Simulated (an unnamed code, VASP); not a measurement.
# Cu6PbSn5: results and run times by method

The system is a crystal of composition Cu6PbSn5. A relaxation of cell and atoms at the r²SCAN level (12 atoms, 6×6×6 k mesh) finished in 4.7 min in the unnamed code, on 2 threads of an Intel Xeon Platinum 8488C (Sapphire Rapids).

Starting cell: 12 atoms, space group R32, edges of 6.534 Å, angles of 67.1°, 18.93 Å³ per atom. Relaxation of cell and atoms, run with the unnamed code. Settings: plane waves to 500 eV with PAW; a 6×6×6 k mesh; no spin polarisation. r²SCAN took 4.7 min on 2 threads of an Intel Xeon Platinum 8488C (Sapphire Rapids). Result: relaxed volume 18.97 Å³/atom, no gap.

Another cell: 12 atoms, space group R32, edges of 6.509 Å, angles of 66.8°, 18.63 Å³ per atom. Single point with forces and stress, run with VASP 6.6.1. Settings: plane waves to 600 eV with PAW (Cu, Pb_d, Sn_d); a 6×6×6 k mesh; no spin polarisation; PBEsol+U (U = 4 eV on Cu). Result: no gap, pressure −0.1 GPa, largest force 0.010 eV/Å.

The r²SCAN run was launched with `dft run input.yaml --threads 2 --pin off --max-ram 5120MiB --backend cpu --events-out ev --progress --plain --runs-dir out`.

Each time is the wall time of a single run on a shared host, where other jobs can slow it. The unnamed code was a development build of December 2026, and later builds may differ in speed. The results hold for the settings shown, and need not be converged.
